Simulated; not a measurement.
The cost of calculations on C10H17GeN

C10H17GeN has 29 atoms, and is taken here with a charge of −1 and with spin multiplicity 2. A run at the ωB97X-V/aug-cc-pVTZ level (956 basis functions) finished in 65 s, on one NVIDIA H100 GPU and 11 threads of an AMD EPYC 7R13 (Zen 3). Every run below took under five minutes.

Neighbour distances include: Ge–N 1.85 Å, C–N 1.42 to 1.48 Å, C–C 1.39 to 1.53 Å, Ge–H 1.53 to 1.55 Å. Single points with forces, run with an electronic-structure code. Settings: unrestricted. Each run used one NVIDIA H100 GPU and 11 threads of an AMD EPYC 7R13 (Zen 3).

Method     Basis                     Energy (hartree)  Wall time  Notes
BLYP-D4    cc-pVTZ (611 functions)   −2523.08701       23 s
B2GP-PLYP  def2-SVP (271 functions)  −2521.25628       12 s       20 frozen orbitals

No cost ratio is given, since the runs differ in settings.

Another geometry was used too. Neighbour distances include: Ge–N 1.86 Å, C–N 1.40 to 1.45 Å, C–C 1.37 to 1.53 Å, Ge–H 1.49 to 1.62 Å. The geometry need not be a minimum. Single point, computed with an electronic-structure code. Settings: aug-cc-pVTZ (956 functions); unrestricted. ωB97X-V took 65 s on one NVIDIA H100 GPU and 11 threads of an AMD EPYC 7R13 (Zen 3). Result: energy −2522.87247 hartree.

The ωB97X-V/aug-cc-pVTZ run was launched with:
    dft run in.yaml --threads 11 --pin off --events-out ev --progress --plain --max-ram 174080MiB --backend cuda --devices 0, --max-vram 75GiB

Each time is the wall time of a single run on a host shared with other jobs, which makes it rough. The times of the program are those of a development build of December 2026. Unless noted, its times include a search for a lower state from other starts. The results hold for the settings shown, and need not be converged.
